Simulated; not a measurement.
CH6ClFSi2 at 8 levels of theory: results, times and hardware

CH6ClFSi2 (SMILES C[SiH2][SiH](F)Cl) has 11 atoms, and is taken here as neutral and with spin multiplicity 1. A run at the CCSD(T)/def2-TZVPP level (272 basis functions) needed 3.1 min, on 4 threads of an Arm Neoverse V2. Every run below took under five minutes.

Neighbour distances include: Si–Cl 2.06 Å, Si–Si 2.34 Å, Si–F 1.60 Å, Si–C 1.87 Å. Single points, run with an electronic-structure code. Hardware for each run: 4 threads of an Arm Neoverse V2.

Method     Basis                       Energy (hartree)  Correlation energy (hartree)  HOMO–LUMO gap (eV)  Dipole (D)  Wall time  Notes
PBE-D4     def2-TZVPP (272 functions)  −1180.32584       –                             5.58                1.71        2.8 s      also forces
r²SCAN-D4  def2-TZVPP (272 functions)  −1180.81804       –                             6.16                1.76        6.0 s      also forces
B3LYP-D4   def2-TZVPP (272 functions)  −1181.04205       –                             7.26                1.79        6.0 s      also forces
PBE0-D4    def2-TZVPP (272 functions)  −1180.43055       –                             7.63                –           3.8 s
ωB97X-V    def2-TZVPP (272 functions)  −1180.76145       –                             11.95               –           9.0 s
B2PLYP     def2-TZVPP (272 functions)  −1180.49981       –                             –                   –           6.0 s      17 frozen orbitals
MP2        def2-QZVPP (504 functions)  −1179.36355       −0.93380                      –                   –           21 s       17 frozen orbitals
CCSD(T)    def2-TZVPP (272 functions)  −1179.34359       −0.95156                      –                   –           3.1 min    17 frozen orbitals

On like hardware and at like settings, r²SCAN-D4/def2-TZVPP took about 2.2 times as long as PBE-D4/def2-TZVPP, and B3LYP-D4/def2-TZVPP about 2.2 times. No ratio to PBE-D4/def2-TZVPP is drawn for the other higher levels, since the runs differ in settings.

The CCSD(T)/def2-TZVPP run was launched with:
    dft run in.yaml --threads 4 --pin off --events-out ev --progress --plain --max-ram 10444MiB

Times are wall-clock times, each measured once on a shared host, where other jobs can slow it. The program was a development build of December 2026, and later builds may differ in speed. Unless noted, its times include a search for a lower state from other starts. The results hold for the settings shown, and need not be converged.
